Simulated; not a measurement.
# Tl2Br: results and run times by method

Tl2Br has 3 atoms, and is taken here with a charge of −1 and with spin multiplicity 1. A run at the PBE0-D4/def2-TZVPD level (169 basis functions) finished in 6.5 s, on 4 threads of an Intel Xeon at 2.5 GHz, building on an earlier run. Every run below took under ten seconds.

Neighbour distances: Tl–Tl 3.48 Å, Tl–Br 2.92 Å. Single points, run with an electronic-structure code. Settings: def2-TZVPD (169 functions); no search from other starts; core potential; started from an earlier run. Each run used 4 threads of an Intel Xeon at 2.5 GHz.
- PBE-D4: 3.9 s; energy −2919.01727 hartree, HOMO–LUMO gap 0.17 eV
- r²SCAN-D4: 7.0 s; energy −2919.46762 hartree, HOMO–LUMO gap 0.43 eV
- PBE0-D4: 6.5 s; energy −2919.02578 hartree, HOMO–LUMO gap 1.29 eV

No ratio to PBE-D4 is drawn for r²SCAN-D4 or PBE0-D4, because of a start from an earlier run. The highest filled level lies above zero in at least one run, where the extra charge is then held only by the finite basis.

The PBE0-D4 run was launched with `dft run in.yaml --threads 4 --pin off --events-out ev --progress --plain --max-ram 3916MiB`.

Times are wall-clock times, each measured once on a host shared with other jobs, which makes it rough. The times of the program are those of a development build of December 2026. Results belong to these settings; their convergence is not shown here.
